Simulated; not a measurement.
# AlNH5Cl: results and run times by method

AlNH5Cl has 8 atoms, and is taken here as neutral and with spin multiplicity 1. A geometry optimisation at the B3LYP/def2-SVP level (75 basis functions) needed 20 s, on 1 thread of an Arm Neoverse V2. Every run below took under a minute.

Neighbour distances at the start: Al–Cl 2.21 Å, Al–H 1.57 to 1.58 Å, N–H 1.02 to 1.04 Å. No bond of normal length joins AlH2Cl and NH3, which come within 2.58 Å. Geometry optimisation, computed with an electronic-structure code. Settings: def2-SVP (75 functions). B3LYP took 20 s on 1 thread of an Arm Neoverse V2. Result: energy −760.26021 hartree, dipole 6.02 D.

Neighbour distances at the start: Al–Cl 2.21 Å, Al–H 1.59 Å, N–H 1.03 to 1.04 Å. No bond of normal length joins AlH2Cl and NH3, which come within 2.58 Å. Geometry optimisation, run with an electronic-structure code. Settings: def2-SVP (75 functions). PBE-D4 took 15 s on 1 thread of an AMD EPYC 7B13 (Zen 3). Result: energy −759.81519 hartree, dipole 5.92 D.

The B3LYP run was launched with `dft run input.yaml --threads 1 --pin off --max-ram 2048MiB --backend cpu --events-out ev --progress --plain --runs-dir out`.

Times are wall-clock times, each measured once on a shared host, where other jobs can slow it. The times of the program are those of a development build of December 2026. Unless noted, its times include a search for a lower state from other starts. Results belong to these settings; their convergence is not shown here.
